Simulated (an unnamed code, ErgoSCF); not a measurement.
SiHSF: results and run times by method

SiHSF (SMILES F[Si]#[SH]) has 4 atoms, and is taken here as neutral and with spin multiplicity 3, which need not be its ground state. A run at the CCSD(T)/def2-TZVPP level (129 basis functions) finished in 25 s in the unnamed code, on 2 threads of an Arm Neoverse V2.

Neighbour distances: Si–S 2.10 Å, Si–F 1.61 Å, S–H 1.35 Å. Single point, computed with the unnamed code. Settings: def2-TZVPP (129 functions); unrestricted. CCSD(T) (11 frozen orbitals) took 25 s on 2 threads of an Arm Neoverse V2. Result: energy −787.10439 hartree, correlation energy −0.54630 hartree.

Another geometry was used too. Neighbour distances: Si–S 2.17 Å, Si–F 1.64 Å, S–H 1.33 Å. Single point, run with ErgoSCF 3.8. Settings: pcseg-0 (37 functions); unrestricted. KT3 took 4.2 s on 1 thread of an AMD EPYC 9R45 (Zen 5). Result: energy −793.20515 hartree, dipole 0.83 D.

The CCSD(T)/def2-TZVPP run was launched with:
    dft run input.yaml --threads 2 --pin off --max-ram 4350MiB --events-out events.jsonl --progress --plain --runs-dir runs

Times are wall-clock times, each measured once on a shared host, where other jobs can slow it. The unnamed code was a development build of December 2026, and later builds may differ in speed. Unless noted, its times include a search for a lower state from other starts. The results hold for the settings shown, and need not be converged.
